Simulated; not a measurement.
# Al2H2SeO at 2 levels of theory: results, times and hardware

Al2H2SeO (SMILES [AlH2][O][Al+][Se-]) has 6 atoms, and is taken here as neutral and with spin multiplicity 3, which need not be its ground state. A run at the r²SCAN-D4/def2-SVP level (92 basis functions) needed 4.2 s, on 2 threads of an Arm Neoverse V2. Every run below took under ten seconds.

Neighbour distances: Al–Se 2.38 Å, Al–O 1.69 Å, Al–H 1.53 Å. Single points, run with an electronic-structure code. Settings: unrestricted. Each run used 2 threads of an Arm Neoverse V2.

| Method | Basis | Energy (hartree) | Wall time | Notes |
| --- | --- | --- | --- | --- |
| r²SCAN-D4 | def2-SVP (92 functions) | −2962.30847 | 4.2 s | no search from other starts |
| HF | STO-3G (43 functions) | −2926.64696 | 1.1 s |  |

No cost ratio is given, since the runs differ in settings.

The r²SCAN-D4/def2-SVP run was launched with `dft run input.yaml --threads 2 --pin off --max-ram 4350MiB --events-out events.jsonl --progress --plain --runs-dir runs`.

Each time is the wall time of a single run on a host shared with other jobs, which makes it rough. The times of the program are those of a development build of December 2026. Unless noted, its times include a search for a lower state from other starts. Results belong to these settings; their convergence is not shown here.
